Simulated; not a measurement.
# The cost of calculations on HfH2Se2F2

HfH2Se2F2 (SMILES [F][Hf]([F])([SeH])[SeH]) has 7 atoms, and is taken here as neutral and with spin multiplicity 1. A run at the CCSD(T)/def2-TZVPP level (242 basis functions) took 2.6 min, on 4 threads of an AMD EPYC 9R45 (Zen 5). Every run below took under five minutes.

Neighbour distances: Hf–Se 2.56 to 2.57 Å, Hf–F 1.89 Å, Se–H 1.47 Å. Single points, computed with an electronic-structure code. Settings: core potential. Each run used 4 threads of an AMD EPYC 9R45 (Zen 5).

| Method | Basis | Energy (hartree) | Correlation energy (hartree) | HOMO–LUMO gap (eV) | Dipole (D) | Wall time | Notes |
| --- | --- | --- | --- | --- | --- | --- | --- |
| BLYP-D4 | def2-TZVPP (242 functions) | −5052.44054 | – | 3.66 | – | 1.1 s |  |
| revPBE-D4 | def2-TZVPP (242 functions) | −5051.98430 | – | 3.73 | – | 1.1 s |  |
| B97M-V | def2-TZVPP (242 functions) | −5051.44744 | – | 4.25 | – | 4.2 s |  |
| r²SCAN-D4 | def2-TZVPP (242 functions) | −5052.31478 | – | 4.17 | 0.70 | 2.5 s | also forces |
| HF | def2-mTZVPP (166 functions) | −5047.54326 | – | – | 0.89 | 1.4 s | unrestricted; no search from other starts; also forces |
| CAM-B3LYP-D4 | def2-TZVPP (242 functions) | −5052.55370 | – | 7.94 | – | 2.0 s |  |
| HSE06-D4 | def2-TZVPP (242 functions) | −5051.61760 | – | 4.86 | – | 1.9 s |  |
| PBE0-D4 | def2-TZVPP (242 functions) | −5051.62086 | – | 5.62 | – | 1.6 s |  |
| PBE-QIDH | def2-TZVPP (242 functions) | −5050.87975 | – | – | – | 3.0 s | 20 frozen orbitals |
| MP2 | def2-QZVPP (433 functions) | −5049.76324 | −2.07299 | – | – | 9.5 s | 20 frozen orbitals |
| RPA@PBE | def2-TZVPP (242 functions) | −5049.53054 | −2.04153 | – | – | 3.0 s | 20 frozen orbitals |
| CCSD(T) | def2-TZVPP (242 functions) | −5049.00995 | −1.42438 | – | – | 2.6 min | 20 frozen orbitals |

With matching settings and hardware, PBE-QIDH/def2-TZVPP took about 2.8 times as long as BLYP-D4/def2-TZVPP, RPA@PBE/def2-TZVPP about 2.9 times and CCSD(T)/def2-TZVPP about 150 times. No ratio to BLYP-D4/def2-TZVPP is drawn for r²SCAN-D4/def2-TZVPP or MP2/def2-QZVPP, since the runs differ in settings.

Neighbour distances: Hf–Se 2.56 to 2.57 Å, Hf–F 1.89 Å, Se–H 1.47 Å. Single points, computed with an electronic-structure code. Settings: core potential.

| Method | Basis | Energy (hartree) | Correlation energy (hartree) | HOMO–LUMO gap (eV) | Dipole (D) | Wall time | Hardware | Notes |
| --- | --- | --- | --- | --- | --- | --- | --- | --- |
| PBE-D4 | def2-TZVPP (242 functions) | −5051.50637 | – | 3.72 | 0.60 | 6.0 s | 2 threads, AMD EPYC 7R13 (Zen 3) | also forces |
| MP2 | def2-QZVPP (433 functions) | −5049.76323 | −2.07300 | – | – | 9.5 s | 1 × NVIDIA H100 + 2 threads, AMD EPYC 7R13 (Zen 3) | 20 frozen orbitals |
| CCSD(T) | def2-TZVPP (242 functions) | −5049.00994 | −1.42439 | – | – | 14 s | 1 × NVIDIA H100 + 2 threads, AMD EPYC 7R13 (Zen 3) | 20 frozen orbitals |

No ratio to PBE-D4/def2-TZVPP is drawn for MP2/def2-QZVPP or CCSD(T)/def2-TZVPP, since the runs differ in hardware and settings.

Neighbour distances at the start: Hf–Se 2.48 Å, Hf–F 1.86 to 1.87 Å, Se–H 1.43 to 1.44 Å. Geometry optimisation, run with an electronic-structure code. Settings: def2-TZVP (210 functions); core potential. PBE0-D4 took 1.9 min on one NVIDIA H100 GPU and 2 threads of an AMD EPYC 7R13 (Zen 3). Result: energy −5051.61484 hartree, dipole 0.64 D.

The CCSD(T)/def2-TZVPP (CPU) run was launched with `dft run in.yaml --threads 4 --pin off --events-out ev --progress --plain --max-ram 11315MiB`.

Each time is the wall time of a single run on a shared host, where other jobs can slow it. Other jobs may have used the GPU too. The times of the program are those of a development build of December 2026. Unless noted, its times include a search for a lower state from other starts. Results belong to these settings; their convergence is not shown here.
